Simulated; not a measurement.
# Timings for Hf7AsO15: PBE, HSE06 and more

The system is a supercell of composition Hf7AsO15 with a charge of −1 per cell. A run at the HSE06 level (23 atoms, 1×1×1 shifted k mesh) took 15 s, on one NVIDIA H100 GPU and 2 threads of an AMD EPYC 7R13 (Zen 3), building on an earlier run. Every run below took under a minute.

Cell: 23 atoms, edges of 7.192, 7.352 and 7.330 Å, angles of 58.7°, 60.8° and 60.5°, 11.91 Å³ per atom. Single points with forces, run with an electronic-structure code. Settings: a 1×1×1 shifted k mesh; no spin polarisation. Hardware for each run: one NVIDIA H100 GPU and 2 threads of an AMD EPYC 7R13 (Zen 3).
- PBE (plane waves to 550 eV with PAW (an earlier set)): 2.4 s; gap 1.80 eV, largest force 0.009 eV/Å
- r²SCAN (plane waves to 500 eV with PAW (an earlier set)): 3.4 s; gap 2.06 eV, largest force 0.450 eV/Å
- HSE06 (plane waves to 420 eV with PAW (an earlier set); started from an earlier run; also populations and analysis of states): 15 s; gap 2.79 eV, largest force 0.563 eV/Å

No ratio to PBE is drawn for r²SCAN or HSE06, since the runs differ in settings. At one k point in this cell, the results of HSE06 may be off.

Each time is the wall time of a single run on a host shared with other jobs, which makes it rough. Other jobs may have used the GPU too. The times of the program are those of a development build of December 2026. Gaps lie between the cell's highest filled and lowest empty level on the k mesh. The 1×1×1 mesh is coarse, and a denser one would cost more. Results belong to these settings; their convergence is not shown here.
